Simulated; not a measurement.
# The cost of calculations on CH5OSn

CH5OSn has 8 atoms, and is taken here with a charge of +1 and with spin multiplicity 1. A run at the CCSD(T)/def2-TZVPP level (182 basis functions) needed 91 s, on 2 threads of an Arm Neoverse V1. Every run below took under five minutes.

Neighbour distances include: Sn–O 2.21 Å, C–O 1.46 Å, Sn–H 1.76 Å, O–H 0.97 Å. Single points, run with an electronic-structure code. Settings: def2-TZVPP (182 functions); core potential. Each run used 2 threads of an Arm Neoverse V1.
- PBE-D4: 2.2 s; energy −330.28539 hartree
- r²SCAN-D4: 5.0 s; energy −330.43680 hartree
- B3LYP-D4: 3.4 s; energy −330.51394 hartree
- PBE0-D4: 3.0 s; energy −330.29934 hartree, HOMO–LUMO gap 4.54 eV
- ωB97M-V: 11 s; energy −330.32239 hartree
- CCSD(T) (6 frozen orbitals): 91 s; energy −329.56390 hartree, correlation energy −0.75574 hartree

On like hardware and at like settings, r²SCAN-D4 took about 2.3 times as long as PBE-D4, ωB97M-V about 4.9 times and CCSD(T) about 42 times.

The CCSD(T) run was launched with `dft run in.yaml --threads 2 --pin off --events-out ev --progress --plain --max-ram 4352MiB`.

Times are wall-clock times, each measured once on a shared host, where other jobs can slow it. The times of the program are those of a development build of December 2026. Unless noted, its times include a search for a lower state from other starts. The results hold for the settings shown, and need not be converged.
